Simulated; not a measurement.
# C5H6BNO: results and run times by method

C5H6BNO (SMILES Bc1coc(C=C)n1) has 14 atoms, and is taken here as neutral and with spin multiplicity 1. A run at the CCSD(T)/def2-SVP level (142 basis functions) finished in 39 s, on 2 threads of an Intel Xeon Platinum 8375C (Ice Lake). Every run below took under a minute.

Neighbour distances include: C–O 1.34 to 1.38 Å, C–N 1.29 to 1.40 Å, C–C 1.34 to 1.45 Å, B–C 1.53 Å. Single points, run with an electronic-structure code. Each run used 2 threads of an Intel Xeon Platinum 8375C (Ice Lake).

| Method | Basis | Energy (hartree) | Correlation energy (hartree) | Wall time | Notes |
| --- | --- | --- | --- | --- | --- |
| MP2 | def2-TZVPP (332 functions) | −348.22018 | −1.30717 | 17 s | 8 frozen orbitals |
| CCSD(T) | def2-SVP (142 functions) | −347.68113 | −1.16192 | 39 s | 8 frozen orbitals |

No cost ratio is given, since the runs differ in settings.

Another geometry was used too. Neighbour distances include: C–O 1.34 to 1.36 Å, C–N 1.29 to 1.38 Å, C–C 1.33 to 1.44 Å, B–C 1.53 Å. Single point, run with an electronic-structure code. Settings: def2-SVP (142 functions); no search from other starts. r²SCAN-D4 took 2.3 s on 2 threads of an Intel Xeon Platinum 8375C (Ice Lake). Result: energy −348.45693 hartree, HOMO–LUMO gap 3.63 eV.

The CCSD(T)/def2-SVP run was launched with `dft run input.yaml --threads 2 --pin off --max-ram 5220MiB --events-out events.jsonl --progress --plain --runs-dir runs`.

Each time is the wall time of a single run on a host shared with other jobs, which makes it rough. The program was a development build of December 2026, and later builds may differ in speed. Unless noted, its times include a search for a lower state from other starts. Results belong to these settings; their convergence is not shown here.
